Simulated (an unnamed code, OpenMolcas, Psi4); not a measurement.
# The cost of calculations on CH2FNOSi

CH2FNOSi has 7 atoms, and is taken here with a charge of +1 and with spin multiplicity 2. A run at the CCSD(T)/cc-pVDZ level (84 basis functions) finished in 88 s in the unnamed code, on 1 thread of an Arm Neoverse V1.

Neighbour distances include: Si–F 1.59 Å, Si–N 1.69 Å, C–O 1.16 Å, C–N 1.19 Å. Single points, run with the unnamed code. Settings: cc-pVDZ (84 functions); unrestricted. Each one ran with 1 thread of an Arm Neoverse V1.

| Method | Energy (hartree) | Correlation energy (hartree) | Wall time | Notes |
| --- | --- | --- | --- | --- |
| PBE | −557.89879 | – | 12 s |  |
| revPBE | −558.18886 | – | 12 s |  |
| r²SCAN | −558.17166 | – | 28 s |  |
| HF | −556.45326 | – | 10 s |  |
| B3LYP | −558.33420 | – | 19 s |  |
| PBE0 | −557.91126 | – | 19 s |  |
| ωB97M-V | −558.21798 | – | 3.2 min |  |
| PBE-QIDH | −557.70526 | – | 38 s | 9 frozen orbitals |
| MP2 | −557.13406 | −0.68080 | 7.8 s | 9 frozen orbitals |
| RPA@PBE | −557.49272 | −1.13232 | 25 s | 9 frozen orbitals |
| CCSD(T) | −557.20258 | −0.74932 | 88 s | 9 frozen orbitals |

No ratio to PBE is drawn for the higher levels, because of different settings or searches for a lower state. ⟨S²⟩ of the unrestricted determinant reaches 0.91, against 0.75 for a pure spin state. MP2 gives 91 % of the correlation energy of CCSD(T).

The geometry is the same as above. Single points, computed with Psi4 1.11. Settings: cc-pVDZ (84 functions); unrestricted.

| Method | Energy (hartree) | Correlation energy (hartree) | Hardware | Notes |
| --- | --- | --- | --- | --- |
| PBE | −557.89879 | – | 1 thread, Intel Xeon 6975P-C (Granite Rapids) |  |
| r²SCAN | −558.17164 | – | 1 thread, Intel Xeon Platinum 8259CL (Cascade Lake) |  |
| HF | −556.45326 | – | 1 thread, Intel Xeon 6975P-C (Granite Rapids) | also forces |
| HSE06 | −557.95140 | – | 1 thread, Intel Xeon Platinum 8259CL (Cascade Lake) |  |
| DSD-PBEP86 | −557.53430 | – | 1 thread, Intel Xeon 6975P-C (Granite Rapids) | 9 frozen orbitals; density fitting for correlation |
| MP2 | −557.13406 | −0.68080 | 1 thread, Intel Xeon 6975P-C (Granite Rapids) | 9 frozen orbitals |
| MP3 | −557.15200 | −0.69875 | 1 thread, Intel Xeon 6975P-C (Granite Rapids) | 9 frozen orbitals |
| CCSD | −557.17975 | −0.72650 | 1 thread, Intel Xeon 6975P-C (Granite Rapids) | 9 frozen orbitals |

⟨S²⟩ of the unrestricted determinant reaches 0.91, against 0.75 for a pure spin state. MP2 gives 94 % of the correlation energy of CCSD. The T1 diagnostic reaches 0.052, so coupled cluster is less dependable here than usual.

The geometry is the same as above. Single points, run with OpenMolcas 26.06. Settings: cc-pVDZ (84 functions). Each one ran with 1 thread of an Intel Xeon 6975P-C (Granite Rapids).

| Method | Energy (hartree) | Notes |
| --- | --- | --- |
| PBE | −557.89879 | unrestricted |
| r²SCAN | −558.17167 | unrestricted |
| HF | −556.45326 | unrestricted |
| B3LYP | −558.33420 | unrestricted |
| CCSD(T) | −557.20315 | 9 frozen orbitals; restricted open-shell |

⟨S²⟩ of the unrestricted determinant reaches 0.91, against 0.75 for a pure spin state.

The CCSD(T) (unnamed code) run was launched with `dft run job.yaml --threads 1 --pin off --max-ram 3480MiB --events-out events.jsonl --progress --plain --runs-dir runs`.

Each time is the wall time of a single run on a shared host, where other jobs can slow it. The times of the unnamed code are those of a development build of December 2026. Unless noted, its times include a search for a lower state from other starts. Results belong to these settings; their convergence is not shown here.
